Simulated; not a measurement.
# How long does r²SCAN take for CaMg2?

The system is a crystal of composition CaMg2. A relaxation of cell and atoms at the r²SCAN level (3 atoms, 16×16×16 k mesh) took 8.9 min, on 1 thread of a virtual AMD Turin (Zen 5).

Starting cell: 3 atoms, space group I4/mmm, edges of 5.774 Å, angles of 138.6°, 138.6° and 59.9°, 27.74 Å³ per atom. Relaxations of cell and atoms, computed with an electronic-structure code. Settings: a 16×16×16 k mesh; no spin polarisation.

| Method | Basis | Relaxed volume (Å³/atom) | Gap (eV) | Wall time | Hardware |
| --- | --- | --- | --- | --- | --- |
| PBE | PAW, 420 eV | 28.25 | none | 13 min | 1 thread, AMD EPYC (Zen 3) |
| r²SCAN | PAW, 500 eV | 28.12 | none | 8.9 min | 1 thread, virtual AMD Turin (Zen 5) |

No ratio is drawn from the two times, since the runs differ in hardware and settings.

The r²SCAN run was launched with `dft run input.yaml --threads 1 --pin off --max-ram 3072MiB --backend cpu --events-out ev --progress --plain --runs-dir out`.

Each time is the wall time of a single run on a shared host, where other jobs can slow it. The program was a development build of December 2026, and later builds may differ in speed. Results belong to these settings; their convergence is not shown here.
